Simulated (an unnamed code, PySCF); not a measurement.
# How long does CCSD(T) take for CH3ClZn?

CH3ClZn has 6 atoms, and is taken here as neutral and with spin multiplicity 1. A run at the CCSD(T)/def2-TZVPP level (179 basis functions) took 18 s in the unnamed code, on 4 threads of an AMD EPYC 7B13 (Zen 3), building on an earlier run.

Neighbour distances: Zn–Cl 2.12 Å, Zn–C 1.94 Å, C–H 1.09 Å. Single points, run with the unnamed code. Settings: no search from other starts; started from an earlier run. Each one ran with 4 threads of an AMD EPYC 7B13 (Zen 3).

| Method | Basis | Energy (hartree) | Correlation energy (hartree) | HOMO–LUMO gap (eV) | Wall time | Notes |
| --- | --- | --- | --- | --- | --- | --- |
| LDA | def2-TZVP (134 functions) | −2274.82575 | – | 5.85 | 0.55 s |  |
| PBE-D4 | def2-TZVP (134 functions) | −2279.08217 | – | 5.89 | 0.85 s |  |
| r²SCAN-D4 | def2-TZVP (134 functions) | −2279.52431 | – | 6.59 | 1.6 s |  |
| HF | def2-TZVP (134 functions) | −2277.00197 | – | 13.01 | 0.70 s |  |
| BHLYP-D4 | def2-TZVP (134 functions) | −2279.52932 | – | 9.68 | 1.1 s |  |
| PBE0-D4 | def2-TZVP (134 functions) | −2279.14509 | – | 8.00 | 1.1 s |  |
| ωB97X-V | def2-TZVP (134 functions) | −2279.34396 | – | 12.17 | 2.5 s |  |
| B2PLYP | def2-TZVP (134 functions) | −2279.11721 | – | – | 1.8 s | 15 frozen orbitals |
| MP2 | def2-TZVP (134 functions) | −2277.78489 | −0.78290 | – | 0.80 s | 15 frozen orbitals |
| RPA@PBE | def2-TZVP (134 functions) | −2278.07583 | −1.13197 | – | 1.5 s | 15 frozen orbitals |
| CCSD(T) | def2-TZVPP (179 functions) | −2277.89279 | −0.88917 | – | 18 s | 15 frozen orbitals |

No ratio to PBE-D4/def2-TZVP is drawn for the higher levels, because of different settings or a start from an earlier run.

Another geometry was used too. Neighbour distances: Zn–Cl 2.11 Å, Zn–C 1.92 Å, C–H 1.09 Å. Single point, computed with PySCF 2.14.0. Settings: 6-31G* (72 functions). G₀W₀@PBE0 result: HOMO–LUMO gap 11.95 eV.

The GW gap is that between quasiparticle levels.

The CCSD(T)/def2-TZVPP run was launched with `dft run in.yaml --threads 4 --pin off --events-out ev --progress --plain --max-ram 3916MiB`.

Each time is the wall time of a single run on a shared host, where other jobs can slow it. The unnamed code was a development build of December 2026, and later builds may differ in speed. Results belong to these settings; their convergence is not shown here.
